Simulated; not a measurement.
# Timings for C6H8O: r²SCAN, CCSD(T) and more

C6H8O (SMILES CC(=O)C1=CC1C) has 15 atoms, and is taken here as neutral and with spin multiplicity 1. A run at the CCSD(T)/def2-SVP level (138 basis functions) finished in 43 s, on 2 threads of an Arm Neoverse V2. Every run below took under a minute.

Neighbour distances: C–O 1.22 Å, C–C 1.31 to 1.51 Å, C–H 1.09 to 1.10 Å. Single points, computed with an electronic-structure code. Each one ran with 2 threads of an Arm Neoverse V2.
- MP2 (def2-TZVPP, 329 functions; 7 frozen orbitals): 14 s; energy −307.95765 hartree, correlation energy −1.20812 hartree
- CCSD(T) (def2-SVP, 138 functions; 7 frozen orbitals): 43 s; energy −307.48962 hartree, correlation energy −1.08442 hartree

No cost ratio is given, since the runs differ in settings.

Another geometry was used too. Neighbour distances: C–O 1.21 Å, C–C 1.31 to 1.51 Å, C–H 1.06 to 1.09 Å. Single point, computed with an electronic-structure code. Settings: def2-SVP (138 functions); no search from other starts. r²SCAN-D4 took 2.4 s on 2 threads of an Arm Neoverse V2. Result: energy −308.17576 hartree, HOMO–LUMO gap 3.20 eV.

The CCSD(T)/def2-SVP run was launched with `dft run input.yaml --threads 2 --pin off --max-ram 5220MiB --events-out events.jsonl --progress --plain --runs-dir runs`.

Times are wall-clock times, each measured once on a shared host, where other jobs can slow it. The times of the program are those of a development build of December 2026. Unless noted, its times include a search for a lower state from other starts. Results belong to these settings; their convergence is not shown here.
